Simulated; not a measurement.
# The cost of calculations on C6In

C6In has 7 atoms, and is taken here with a charge of +1 and with spin multiplicity 1. A run at the CCSD(T)/def2-TZVPP level (236 basis functions) took 6.9 min, on 4 threads of an Arm Neoverse V2, building on an earlier run. Every run below took under ten minutes.

Neighbour distances: In–C 2.57 Å, C–C 1.31 to 1.89 Å. Single points, run with an electronic-structure code. Settings: no search from other starts. Hardware for each run: 4 threads of an Arm Neoverse V2.

| Method | Basis | Energy (hartree) | Correlation energy (hartree) | HOMO–LUMO gap (eV) | Wall time | Notes |
| --- | --- | --- | --- | --- | --- | --- |
| PBE-D4 | def2-TZVP (236 functions) | −418.02283 | – | 1.95 | 2.5 s | core potential; started from an earlier run; also forces |
| r²SCAN-D4 | def2-TZVP (236 functions) | −418.21799 | – | 2.12 | 4.0 s | core potential; started from an earlier run |
| HF | STO-3G (57 functions) | −5906.66376 | – | 7.64 | 0.30 s |  |
| HSE06-D4 | def2-TZVP (236 functions) | −417.99004 | – | 2.82 | 3.0 s | core potential; started from an earlier run |
| PBE0-D4 | def2-TZVP (236 functions) | −418.00278 | – | 3.58 | 3.8 s | core potential; started from an earlier run |
| r²SCANh-D4 | def2-TZVP (236 functions) | −418.18486 | – | 2.75 | 4.6 s | core potential; started from an earlier run |
| PBE-QIDH | def2-TZVP (236 functions) | −417.73181 | – | – | 5.5 s | 10 frozen orbitals; core potential; started from an earlier run |
| MP2 | def2-TZVP (236 functions) | −417.05753 | −1.13854 | – | 3.8 s | 10 frozen orbitals; core potential; started from an earlier run |
| RPA@PBE | def2-TZVP (236 functions) | −417.54040 | −1.70164 | – | 5.5 s | 10 frozen orbitals; core potential; started from an earlier run |
| CCSD(T) | def2-TZVPP (236 functions) | −417.11759 | −1.19860 | – | 6.9 min | 10 frozen orbitals; core potential; started from an earlier run |

No ratio to PBE-D4/def2-TZVP is drawn for the higher levels, since the runs differ in settings.

The CCSD(T)/def2-TZVPP run was launched with `dft run in.yaml --threads 4 --pin off --events-out ev --progress --plain --max-ram 4787MiB`.

Each time is the wall time of a single run on a shared host, where other jobs can slow it. The times of the program are those of a development build of December 2026. The results hold for the settings shown, and need not be converged.
